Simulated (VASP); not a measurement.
What PBE and r²SCAN cost for WSn3Te

The system is a crystal of composition WSn3Te. A run at the r²SCAN level (5 atoms, 6×6×8 k mesh) took 20 min in VASP, with 1 MPI rank on a virtual AMD Turin.

Cell: 5 atoms, space group P6/mmm, edges of 6.462, 6.462 and 4.987 Å, angles of 90°, 90° and 120°, 36.07 Å³ per atom. Single points with forces, stress and fields on a grid, run with VASP 6.6.1. Settings: a 6×6×8 k mesh; no spin polarisation.

Method  Basis                         Gap (eV)  Pressure (GPa)  Wall time  Hardware
PBE     PAW (Sn_d, Te, W_sv), 520 eV  none      0.0             2.2 min    1 MPI rank, Intel Xeon 6975P-C (Granite Rapids)
r²SCAN  PAW (Sn_d, Te, W_sv), 550 eV  none      −1.2            20 min     1 MPI rank, virtual AMD Turin

No cost ratio is given, since the runs differ in hardware and settings. The time of r²SCAN includes a first step with PBE, which took 4.5 min. A busy host probably lengthened the run of r²SCAN.

Each step of the r²SCAN run was launched with:
    mpirun -np 1 vasp_std > vasp.out

Each time is the wall time of a single run on a host shared with other jobs, which makes it rough. Results belong to these settings; their convergence is not shown here.
